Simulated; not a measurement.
# The cost of calculations on Ta3RhN4

The system is a crystal of composition Ta3RhN4. A run at the r²SCAN level (8 atoms, 8×8×8 k mesh) finished in 41 s, on 1 thread of an Arm Neoverse V1. Every run below took under a minute.

Cell: 8 atoms, space group P-43m, edges of 4.751 Å, angles of 90°, 13.40 Å³ per atom. Single points with forces and stress, computed with an electronic-structure code. Settings: no spin polarisation. Each one ran with 1 thread of an Arm Neoverse V1.
- PBE (plane waves to 420 eV with PAW; 6×6×6 mesh): 8.4 s; no gap, pressure 0.1 GPa, largest force 0.016 eV/Å
- r²SCAN (plane waves to 500 eV with PAW; 8×8×8 mesh): 41 s; no gap, pressure −3.9 GPa, largest force 0.197 eV/Å

No ratio is drawn from the two times, since the runs differ in settings.

The r²SCAN run was launched with `dft run input.yaml --threads 1 --pin off --max-ram 2560MiB --backend cpu --events-out ev --progress --plain --runs-dir out`.

Each time is the wall time of a single run on a shared host, where other jobs can slow it. The times of the program are those of a development build of December 2026. Results belong to these settings; their convergence is not shown here.
